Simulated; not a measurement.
# Timings for C3H3F3O: BLYP, CCSD(T) and more

C3H3F3O (SMILES FCC1(F)OC1F) has 10 atoms, and is taken here as neutral and with spin multiplicity 1. A run at the CCSD(T)/def2-TZVPP level (259 basis functions) needed 7.5 min, on 4 threads of an Intel Xeon at 2.5 GHz. Every run below took under ten minutes.

Neighbour distances: C–F 1.34 to 1.37 Å, C–O 1.40 Å, C–C 1.45 to 1.50 Å, C–H 1.09 Å. Single points, run with an electronic-structure code. Hardware for each run: 4 threads of an Intel Xeon at 2.5 GHz.

| Method | Basis | Energy (hartree) | Correlation energy (hartree) | HOMO–LUMO gap (eV) | Dipole (D) | Wall time | Notes |
| --- | --- | --- | --- | --- | --- | --- | --- |
| BLYP-D4 | def2-TZVPP (259 functions) | −490.97379 | – | 7.76 | – | 5.5 s |  |
| revPBE-D4 | def2-TZVPP (259 functions) | −490.90568 | – | 7.79 | – | 5.5 s |  |
| B97M-V | def2-TZVPP (259 functions) | −490.91206 | – | 8.57 | – | 17 s |  |
| r²SCAN-D4 | def2-TZVPP (259 functions) | −490.81780 | – | 8.52 | 0.64 | 9.5 s | also forces |
| HSE06-D4 | def2-TZVPP (259 functions) | −490.52583 | – | 9.64 | – | 10 s |  |
| PBE0-D4 | def2-TZVPP (259 functions) | −490.54757 | – | 10.43 | – | 8.1 s |  |
| r²SCAN0-D4 | def2-TZVPP (259 functions) | −490.75086 | – | 10.96 | – | 12 s |  |
| PBE-QIDH | def2-TZVPP (259 functions) | −490.47422 | – | – | – | 15 s | 7 frozen orbitals |
| MP2 | def2-QZVPP (489 functions) | −490.28630 | −1.57923 | – | – | 48 s | 7 frozen orbitals |
| RPA@PBE | def2-TZVPP (259 functions) | −490.81749 | −2.21758 | – | – | 14 s | 7 frozen orbitals |
| CCSD(T) | def2-TZVPP (259 functions) | −490.21210 | −1.52628 | – | – | 7.5 min | 7 frozen orbitals |

On like hardware and at like settings, PBE-QIDH/def2-TZVPP took about 2.7 times as long as BLYP-D4/def2-TZVPP, RPA@PBE/def2-TZVPP about 2.5 times and CCSD(T)/def2-TZVPP about 81 times. No ratio to BLYP-D4/def2-TZVPP is drawn for r²SCAN-D4/def2-TZVPP or MP2/def2-QZVPP, since the runs differ in settings.

The CCSD(T)/def2-TZVPP run was launched with `dft run in.yaml --threads 4 --pin off --events-out ev --progress --plain --max-ram 10444MiB`.

Times are wall-clock times, each measured once on a host shared with other jobs, which makes it rough. The times of the program are those of a development build of December 2026. Unless noted, its times include a search for a lower state from other starts. Results belong to these settings; their convergence is not shown here.
